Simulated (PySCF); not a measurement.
# How long does B3LYP take for C6H9FO?

C6H9FO (SMILES O=C1CCCCC1F) has 17 atoms, and is taken here as neutral and with spin multiplicity 1. A run at the B3LYP/def2-TZVP level (302 basis functions) took 27 s in PySCF, on 1 thread of an Arm Neoverse V1. Every run below took under a minute.

Neighbour distances: C–F 1.39 Å, C–O 1.21 Å, C–C 1.51 to 1.54 Å, C–H 1.10 Å. NMR calculation, computed with PySCF 2.14.0 (with in-house routines). Settings: pcSseg-1 (181 functions); density fitting; continuum solvent, water. PBE0 took 24 s on 1 thread of an Arm Neoverse V1. Result: mean C shielding 111.4 ppm, mean H shielding 28.92 ppm, HOMO–LUMO gap 6.46 eV.

The geometry is the same as above. Single point, computed with PySCF 2.14.0 (with in-house routines). Settings: def2-TZVP (302 functions); density fitting. B3LYP took 27 s on 1 thread of an Arm Neoverse V1. Result: energy −409.28253 hartree, HOMO–LUMO gap 5.90 eV, dipole 2.72 D.

Times are wall-clock times, each measured once on a host shared with other jobs, which makes it rough. Results belong to these settings; their convergence is not shown here.
